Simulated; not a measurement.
# C2V2: results and run times by method

C2V2 has 4 atoms, and is taken here with a charge of +1 and with spin multiplicity 2. A run at the PBE0-D4/def2-TZVP level (152 basis functions) took 15 s, on 4 threads of an Arm Neoverse V1, building on an earlier run. Every run below took under a minute.

Neighbour distances: V–V 3.39 Å, V–C 1.84 Å, C–C 1.44 Å. Single points, run with an electronic-structure code. Settings: def2-TZVP (152 functions); unrestricted; no search from other starts; started from an earlier run. Hardware for each run: 4 threads of an Arm Neoverse V1.
- PBE-D4: 7.0 s; energy −1963.30626 hartree
- r²SCAN-D4: 18 s; energy −1963.73127 hartree
- PBE0-D4: 15 s; energy −1963.30408 hartree

No ratio to PBE-D4 is drawn for r²SCAN-D4 or PBE0-D4, because of a start from an earlier run. ⟨S²⟩ of the unrestricted determinant reaches 2.93, against 0.75 for a pure spin state.

The PBE0-D4 run was launched with `dft run in.yaml --threads 4 --pin off --events-out ev --progress --plain --max-ram 3916MiB`.

Each time is the wall time of a single run on a host shared with other jobs, which makes it rough. The program was a development build of December 2026, and later builds may differ in speed. The results hold for the settings shown, and need not be converged.
